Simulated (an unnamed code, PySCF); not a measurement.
# The cost of calculations on C2H5O

C2H5O (SMILES C[CH-]O) has 8 atoms, and is taken here with a charge of −1 and with spin multiplicity 1. A run at the CCSD(T)/def2-TZVPPD level (199 basis functions) finished in 64 s in the unnamed code, on 2 threads of an Arm Neoverse V2.

Neighbour distances: C–O 1.49 Å, C–C 1.51 Å, O–H 0.95 Å, C–H 1.10 to 1.12 Å. Single points, run with the unnamed code. Settings: def2-TZVPPD (199 functions). Each one ran with 2 threads of an Arm Neoverse V2.

| Method | Energy (hartree) | Correlation energy (hartree) | HOMO–LUMO gap (eV) | Wall time | Notes |
| --- | --- | --- | --- | --- | --- |
| PBE-D4 | −154.24738 | – | – | 2.4 s |  |
| r²SCAN-D4 | −154.34113 | – | – | 4.2 s |  |
| B3LYP-D4 | −154.44799 | – | – | 3.0 s |  |
| PBE0-D4 | −154.25200 | – | 2.86 | 2.8 s |  |
| ωB97M-V | −154.36003 | – | – | 9.0 s |  |
| CCSD(T) | −154.12842 | −0.67022 | – | 64 s | 3 frozen orbitals |

At the same numerical settings on the same kind of machine, r²SCAN-D4 took about 1.8 times as long as PBE-D4, ωB97M-V about 3.8 times and CCSD(T) about 27 times. The highest filled level lies above zero in at least one run, where the extra charge is then held only by the finite basis.

Another geometry was used too. Neighbour distances: C–O 1.48 Å, C–C 1.51 Å, O–H 0.95 Å, C–H 1.11 to 1.13 Å. Single points, run with PySCF 2.14.0 (with in-house routines). Settings: ma-def2-TZVP (135 functions); density fitting. Each run used 1 thread of an Arm Neoverse V1.

| Method | Energy (hartree) | HOMO–LUMO gap (eV) |
| --- | --- | --- |
| BLYP-D3(BJ) | −154.38585 | 1.06 |
| M06-L | −154.39621 | 1.51 |
| B3LYP-D3(BJ) | −154.44531 | 2.12 |

No ratio to BLYP-D3(BJ) is drawn for M06-L or B3LYP-D3(BJ), because of different settings or a very short run. The highest filled level lies above zero in at least one run, where the extra charge is then held only by the finite basis.

The CCSD(T)/def2-TZVPPD run was launched with `dft run in.yaml --threads 2 --pin off --events-out ev --progress --plain --max-ram 4352MiB`.

Times are wall-clock times, each measured once on a host shared with other jobs, which makes it rough. The times of the unnamed code are those of a development build of December 2026. Unless noted, its times include a search for a lower state from other starts. The results hold for the settings shown, and need not be converged.
